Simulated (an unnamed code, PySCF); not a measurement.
# GeSi2H7Br at 5 levels of theory: results, times and hardware

GeSi2H7Br (SMILES [SiH3][SiH2][GeH2][Br]) has 11 atoms, and is taken here as neutral and with spin multiplicity 1. A run at the CCSD(T)/def2-SVP level (135 basis functions) needed 14 s in the unnamed code, on 2 threads of an Intel Xeon 6975P-C (Granite Rapids).

Neighbour distances include: Ge–Br 2.31 Å, Ge–Si 2.38 Å, Si–Si 2.32 Å, Ge–H 1.53 Å. TDDFT calculations with polarisability, computed with PySCF 2.14.0 (with in-house routines). Settings: density fitting. Hardware for each run: 1 thread of an Intel Xeon Platinum 8259CL (Cascade Lake).

| Method | Basis | Lowest singlet excitation (eV) | HOMO–LUMO gap (eV) | Notes |
| --- | --- | --- | --- | --- |
| OPBE | 3-21G (84 functions) | 5.41 | 5.29 | 1 singlet and 5 triplets; also fields on a grid |
| PBE0 | def2-SVPD (183 functions) | 5.64 | 6.93 | 6 singlets and 2 triplets |

Another geometry was used too. Neighbour distances include: Ge–Br 2.35 Å, Ge–Si 2.40 Å, Si–Si 2.36 Å, Ge–H 1.54 Å. Single points, computed with the unnamed code. Each one ran with 2 threads of an Intel Xeon 6975P-C (Granite Rapids).

| Method | Basis | Energy (hartree) | Correlation energy (hartree) | Wall time | Notes |
| --- | --- | --- | --- | --- | --- |
| MP2 | def2-TZVPP (278 functions) | −5230.57625 | −0.78535 | 7.8 s | 28 frozen orbitals |
| CCSD(T) | def2-SVP (135 functions) | −5229.73730 | −0.73377 | 14 s | 28 frozen orbitals |

No cost ratio is given, since the runs differ in settings.

Another geometry was used too. Neighbour distances include: Ge–Br 2.31 Å, Ge–Si 2.38 Å, Si–Si 2.33 Å, Ge–H 1.53 Å. Single point, run with the unnamed code. Settings: def2-SVP (135 functions); no search from other starts. r²SCAN-D4 took 1.5 s on 2 threads of an Intel Xeon 6975P-C (Granite Rapids). Result: energy −5233.56158 hartree, HOMO–LUMO gap 5.51 eV.

The CCSD(T)/def2-SVP run was launched with `dft run input.yaml --threads 2 --pin off --max-ram 5220MiB --events-out events.jsonl --progress --plain --runs-dir runs`.

Each time is the wall time of a single run on a host shared with other jobs, which makes it rough. The times of the unnamed code are those of a development build of December 2026. Unless noted, its times include a search for a lower state from other starts. Results belong to these settings; their convergence is not shown here.
